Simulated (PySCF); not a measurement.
# CeH4O4: results and run times by method

CeH4O4 has 9 atoms, and is taken here as neutral and with spin multiplicity 1. A run at the TPSSh level (106 basis functions) finished in 10 s in PySCF, on 2 threads of an Intel Xeon at 2.6 GHz (Ice Lake), building on an earlier run. Every run below took under a minute.

Neighbour distances: Ce–O 2.07 Å, O–H 0.96 Å. Single points with forces, computed with PySCF 2.14.0. Settings: Ce lcecp-2-SVP with ECP46, O def2-SVP, H def2-SVP (106 functions); density fitting; started from an earlier run. Hardware for each run: 2 threads of an Intel Xeon at 2.6 GHz (Ice Lake).

| Method | Energy (hartree) | HOMO–LUMO gap (eV) | Wall time |
| --- | --- | --- | --- |
| revPBE | −341.81817 | 5.83 | 9.0 s |
| M06-L | −341.82627 | 7.03 | 13 s |
| r²SCAN | −341.73790 | 6.85 | 11 s |
| TPSSh | −341.85818 | 7.04 | 10 s |

No ratio to revPBE is drawn for M06-L, r²SCAN or TPSSh, because of a start from an earlier run.

The TPSSh run was launched with `OMP_NUM_THREADS=2 python run.py`.

Each time is the wall time of a single run on a host shared with other jobs, which makes it rough. Results belong to these settings; their convergence is not shown here.
